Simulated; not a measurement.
# C35H22N2 at 3 levels of theory: results, times and hardware

C35H22N2 (SMILES CN(C)c1ccc(C#Cc2ccc(C#Cc3ccc(C#Cc4ccc(C#CC#N)cc4)cc3)cc2)cc1) has 59 atoms, and is taken here as neutral and with spin multiplicity 1. A run at the PBE0-D4/def2-SVP level (628 basis functions) took 4.9 s, on one NVIDIA H100 GPU and 2 threads of an AMD EPYC 7R13 (Zen 3), building on an earlier run. Every run below took under ten seconds.

Neighbour distances: C–N 1.17 to 1.45 Å, C–C 1.23 to 1.42 Å, C–H 1.09 to 1.11 Å. Single points, computed with an electronic-structure code. Settings: def2-SVP (628 functions); no search from other starts; density fitting; started from an earlier run. Hardware for each run: one NVIDIA H100 GPU and 2 threads of an AMD EPYC 7R13 (Zen 3).

| Method | Energy (hartree) | HOMO–LUMO gap (eV) | Dipole (D) | Wall time | Notes |
| --- | --- | --- | --- | --- | --- |
| PBE-D4 | −1453.46301 | 1.40 | – | 3.4 s |  |
| r²SCAN-D4 | −1454.37242 | 1.54 | – | 4.2 s |  |
| PBE0-D4 | −1453.55141 | 2.72 | 13.13 | 4.9 s | also forces |

No ratio to PBE-D4 is drawn for r²SCAN-D4 or PBE0-D4, because of different settings or a start from an earlier run.

The PBE0-D4 run was launched with `dft run in.yaml --threads 2 --pin off --events-out ev --progress --plain --max-ram 31744MiB --backend cuda --devices 0, --max-vram 18GiB`.

Each time is the wall time of a single run on a shared host, where other jobs can slow it. Other jobs may have used the GPU too. The times of the program are those of a development build of December 2026. Results belong to these settings; their convergence is not shown here.
